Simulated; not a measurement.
# What PBE and r²SCAN cost for KTaAg2Se4

The system is a crystal of composition KTaAg2Se4. A run at the r²SCAN level (16 atoms, 4×5×5 k mesh) finished in 12 min, on 1 thread of an Arm Neoverse V1.

Starting cell: 16 atoms, space group Ama2, edges of 7.810, 9.925 and 9.925 Å, angles of 146.4°, 90° and 90°, 26.58 Å³ per atom. Relaxation of the atoms, computed with an electronic-structure code. Further output: populations and field gradients. Settings: plane waves to 420 eV with PAW; a 4×5×5 k mesh; no spin polarisation. PBE took 23 min on 1 thread of an Arm Neoverse V1. Result: gap 1.46 eV.

Cell: 16 atoms, space group Ama2, edges of 7.810, 9.925 and 9.925 Å, angles of 146.4°, 90° and 90°, 26.58 Å³ per atom. Single point with forces, stress, populations and field gradients, run with an electronic-structure code. Settings: plane waves to 500 eV with PAW; a 4×5×5 k mesh; no spin polarisation. r²SCAN took 12 min on 1 thread of an Arm Neoverse V1. Result: gap 1.68 eV, pressure 3.0 GPa, largest force 0.372 eV/Å.

The r²SCAN run was launched with `dft run input.yaml --threads 1 --pin off --max-ram 3072MiB --backend cpu --events-out ev --progress --plain --runs-dir out`.

Each time is the wall time of a single run on a shared host, where other jobs can slow it. The times of the program are those of a development build of December 2026. Gaps are read on the k mesh, which can miss the band edges. Results belong to these settings; their convergence is not shown here.
